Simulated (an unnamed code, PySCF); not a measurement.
# SiH6OF2 at 2 levels of theory: results, times and hardware

SiH6OF2 has 10 atoms, and is taken here as neutral and with spin multiplicity 1. An NMR calculation at the PBE0/pcSseg-2 level (235 basis functions) took 25 s in PySCF, on 1 thread of an Arm Neoverse V2.

Neighbour distances at the start: Si–O 1.74 Å, Si–H 1.48 to 1.49 Å, F–H 0.91 Å, O–H 0.97 Å. No bond of normal length joins SiH4O, HF and HF, which come within 2.17 Å. Geometry optimisation, computed with the unnamed code. Settings: def2-SVP (90 functions); B3LYP-D4 on 2 threads of an Arm Neoverse V2. Result: energy −567.77408 hartree, dipole 3.51 D.

Another geometry was used too. Neighbour distances: Si–O 1.70 Å, Si–H 1.48 to 1.49 Å, F–H 0.94 to 0.97 Å, O–H 0.97 Å. No bond of normal length joins SiH4O, HF and HF, which come within 1.54 Å. NMR calculation with field gradients, run with PySCF 2.14.0 (with in-house routines). Settings: pcSseg-2 (235 functions); density fitting. PBE0 took 25 s on 1 thread of an Arm Neoverse V2. Result: mean H shielding 25.26 ppm, HOMO–LUMO gap 8.94 eV.

The B3LYP-D4/def2-SVP run was launched with `dft run input.yaml --threads 2 --pin off --max-ram 3072MiB --backend cpu --events-out ev --progress --plain --runs-dir out`.

Times are wall-clock times, each measured once on a shared host, where other jobs can slow it. Results belong to these settings; their convergence is not shown here.
